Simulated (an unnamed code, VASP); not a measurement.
# Timings for SrBeI4: r²SCAN

The system is a crystal of composition SrBeI4. A relaxation of cell and atoms at the r²SCAN+rVV10 level (6 atoms, 4×4×6 k mesh) needed 63 min in VASP, with 1 MPI rank on an Intel Xeon.

Starting cell: 6 atoms, space group Cmmm, edges of 7.159, 7.159 and 4.171 Å, angles of 90°, 90° and 89.5°, 35.63 Å³ per atom. Relaxation of cell and atoms, run with VASP 6.6.1. Settings: plane waves to 660 eV with PAW (Be, I, Sr_sv); a 4×4×6 k mesh; no spin polarisation. r²SCAN+rVV10 took 63 min with 1 MPI rank on an Intel Xeon. Result: relaxed volume 36.66 Å³/atom, gap 1.93 eV.

The time of r²SCAN+rVV10 includes a first relaxation with PBE, which took 16 min.

Starting cell: 6 atoms, space group Cmmm, edges of 7.247, 7.247 and 4.855 Å, angles of 90°, 90° and 91.4°, 42.49 Å³ per atom. Relaxation of cell and atoms, run with the unnamed code. Settings: plane waves to 420 eV with PAW; a 4×4×4 k mesh; no spin polarisation; PBEsol. Result: relaxed volume 35.63 Å³/atom, gap 1.47 eV.

Each step of the r²SCAN+rVV10 run was launched with `mpirun -np 1 vasp_std > vasp.out`.

Each time is the wall time of a single run on a shared host, where other jobs can slow it. The unnamed code was a development build of December 2026. Gaps are read on the k mesh, which can miss the band edges. Results belong to these settings; their convergence is not shown here.
